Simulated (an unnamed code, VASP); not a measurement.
# The cost of calculations on V

The system is a periodic cell of composition V. A run at the r²SCAN level (27 atoms, 6×6×6 k mesh) needed 41 s in the unnamed code, on 4 threads of an Arm Neoverse V1.

Cell: 27 atoms, space group Im-3m, edges of 7.786 Å, angles of 109.5°, 13.46 Å³ per atom. Single point, computed with VASP 6.6.1. Settings: plane waves to 520 eV with PAW (V_sv); a 6×6×6 k mesh; no spin polarisation; PBE. Result: no gap, pressure 0.1 GPa.

A busy host probably lengthened the run of PBE.

Another cell: 27 atoms, space group Im-3m, edges of 7.748 Å, angles of 109.5°, 13.26 Å³ per atom. Single point with forces and stress, computed with the unnamed code. Settings: plane waves to 500 eV with PAW; a 6×6×6 k mesh; no spin polarisation. r²SCAN took 41 s on 4 threads of an Arm Neoverse V1. Result: no gap, pressure −0.2 GPa.

The r²SCAN run was launched with `dft run input.yaml --threads 4 --pin off --max-ram 12288MiB --backend cpu --events-out ev --progress --plain --runs-dir out`.

Each time is the wall time of a single run on a shared host, where other jobs can slow it. The times of the unnamed code are those of a development build of December 2026. Results belong to these settings; their convergence is not shown here.
